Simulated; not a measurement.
Na2Sb at 3 levels of theory: results, times and hardware

Na2Sb has 3 atoms, and is taken here with a charge of −1 and with spin multiplicity 3, which need not be its ground state. A run at the PBE0-D4/def2-TZVPD level (126 basis functions) finished in 3.7 s, on 4 threads of an Arm Neoverse V1.

Neighbour distances: Na–Sb 2.87 Å, Na–Na 4.14 Å. Single points, run with an electronic-structure code. Settings: def2-TZVPD (126 functions); unrestricted; no search from other starts; core potential. Each run used 4 threads of an Arm Neoverse V1.

Method     Energy (hartree)  Wall time  Notes
PBE-D4     −564.65365        2.4 s      started from an earlier run
r²SCAN-D4  −564.91814        6.5 s      started from an earlier run
PBE0-D4    −564.68996        3.7 s

No ratio to PBE-D4 is drawn for r²SCAN-D4 or PBE0-D4, because of different settings or a start from an earlier run. The highest filled level lies above zero in at least one run, where the extra charge is then held only by the finite basis.

The PBE0-D4 run was launched with:
    dft run in.yaml --threads 4 --pin off --events-out ev --progress --plain --max-ram 3916MiB

Each time is the wall time of a single run on a shared host, where other jobs can slow it. The times of the program are those of a development build of December 2026. The results hold for the settings shown, and need not be converged.
